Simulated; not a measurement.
# The cost of calculations on Cr2Al3

The system is a crystal of composition Cr2Al3. A run at the r²SCAN level (10 atoms, 12×12×3 k mesh) finished in 9.7 min, on 1 thread of an Intel Xeon at 2.7 GHz. Every run below took under ten minutes.

Cell: 10 atoms, space group P-3m1, edges of 4.259, 4.259 and 10.211 Å, angles of 90°, 90° and 120°, 16.04 Å³ per atom. Single points with forces, stress and populations, run with an electronic-structure code. Settings: spin-polarised.
- PBE (plane waves to 420 eV with PAW; 6×6×2 mesh): 5.8 s on 4 threads of an Intel Xeon at 2.7 GHz; no gap, pressure 0.1 GPa, largest force 0.067 eV/Å
- r²SCAN (plane waves to 500 eV with PAW; 12×12×3 mesh; also bands on a path, DOS, Bader charges and fields on a grid): 9.7 min on 1 thread of an Intel Xeon at 2.7 GHz; no gap, pressure 3.4 GPa, largest force 0.832 eV/Å

No cost ratio is given, since the runs differ in hardware and settings.

The r²SCAN run was launched with `dft run input.yaml --threads 1 --pin off --max-ram 2560MiB --backend cpu --events-out ev --progress --plain --runs-dir out`.

Each time is the wall time of a single run on a host shared with other jobs, which makes it rough. The program was a development build of December 2026, and later builds may differ in speed. With spin, its times can include a search for a lower state. Some runs may not have reached the lowest state. Results belong to these settings; their convergence is not shown here.
